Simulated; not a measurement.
# CH5BN: results and run times by method

CH5BN (SMILES B[CH+]N) has 8 atoms, and is taken here with a charge of +1 and with spin multiplicity 1. A run at the CCSD(T)/def2-TZVPP level (163 basis functions) needed 17 s, on 2 threads of an Arm Neoverse V1.

Neighbour distances include: C–N 1.28 Å, B–C 1.55 Å, N–H 1.01 to 1.02 Å, C–H 1.10 Å. Single points, computed with an electronic-structure code. Settings: def2-TZVPP (163 functions). Each one ran with 2 threads of an Arm Neoverse V1.

| Method | Energy (hartree) | Correlation energy (hartree) | HOMO–LUMO gap (eV) | Wall time | Notes |
| --- | --- | --- | --- | --- | --- |
| PBE-D4 | −120.28700 | – | – | 1.3 s |  |
| r²SCAN-D4 | −120.37740 | – | – | 2.7 s |  |
| B3LYP-D4 | −120.47113 | – | – | 1.8 s |  |
| PBE0-D4 | −120.30338 | – | 7.75 | 1.6 s |  |
| ωB97M-V | −120.39201 | – | – | 5.5 s |  |
| CCSD(T) | −120.18721 | −0.49681 | – | 17 s | 3 frozen orbitals |

At the same numerical settings on the same kind of machine, r²SCAN-D4 took about 2.1 times as long as PBE-D4, ωB97M-V about 4.2 times and CCSD(T) about 13 times.

The CCSD(T) run was launched with `dft run in.yaml --threads 2 --pin off --events-out ev --progress --plain --max-ram 4352MiB`.

Each time is the wall time of a single run on a host shared with other jobs, which makes it rough. The times of the program are those of a development build of December 2026. Unless noted, its times include a search for a lower state from other starts. The results hold for the settings shown, and need not be converged.
